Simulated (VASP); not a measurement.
# Be27H: results and run times by method

The system is a slab of composition Be27H. A run at the r²SCAN level (28 atoms, 2×2×1 k mesh) needed 35 min in VASP, with 1 MPI rank on an Intel Xeon (Emerald Rapids).

Cell: 28 atoms, edges of 6.870, 6.870 and 14.588 Å, angles of 90°, 90° and 60°. Single point with forces and stress, computed with VASP 6.6.1. Settings: plane waves to 520 eV with PAW (Be, H); a 3×3×1 k mesh; no spin polarisation. PBE took 4.5 min with 1 MPI rank on an Intel Xeon 6975P-C (Granite Rapids). Result: no gap, largest force 0.069 eV/Å.

Another structure of this composition: 28 atoms, edges of 6.870, 6.870 and 15.588 Å, angles of 90°, 90° and 60°. Single point with forces, stress and fields on a grid, run with VASP 6.6.1. Settings: plane waves to 520 eV with PAW (Be, H); a 2×2×1 k mesh; no spin polarisation. r²SCAN took 35 min with 1 MPI rank on an Intel Xeon (Emerald Rapids). Result: no gap, largest force 0.211 eV/Å.

The time of r²SCAN includes a first step with PBE, which took 9.2 min.

Each step of the r²SCAN run was launched with `mpirun -np 1 vasp_std > vasp.out`.

Each time is the wall time of a single run on a shared host, where other jobs can slow it. The 2×2×1 mesh is coarse, and a denser one would cost more. Results belong to these settings; their convergence is not shown here.
